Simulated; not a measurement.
# The cost of calculations on C5H7BO

C5H7BO (SMILES BC(C=C)=CC=O) has 14 atoms, and is taken here as neutral and with spin multiplicity 1. A run at the r²SCAN-D4/def2-SVP level (133 basis functions) took 4.5 s, on 2 threads of an Intel Xeon at 2.5 GHz (Skylake/Cascade Lake).

Neighbour distances include: C–O 1.20 Å, C–C 1.33 to 1.44 Å, B–C 1.58 Å, C–H 1.08 to 1.16 Å. Single points, run with an electronic-structure code. Hardware for each run: 2 threads of an Intel Xeon at 2.5 GHz (Skylake/Cascade Lake).

| Method | Basis | Energy (hartree) | HOMO–LUMO gap (eV) | Wall time | Notes |
| --- | --- | --- | --- | --- | --- |
| r²SCAN-D4 | def2-SVP (133 functions) | −294.34511 | 3.51 | 4.5 s | no search from other starts |
| HF | STO-3G (42 functions) | −289.17173 | – | 0.72 s |  |

No cost ratio is given, since the runs differ in settings.

The r²SCAN-D4/def2-SVP run was launched with `dft run input.yaml --threads 2 --pin off --max-ram 5220MiB --events-out events.jsonl --progress --plain --runs-dir runs`.

Each time is the wall time of a single run on a shared host, where other jobs can slow it. The times of the program are those of a development build of December 2026. Unless noted, its times include a search for a lower state from other starts. The results hold for the settings shown, and need not be converged.
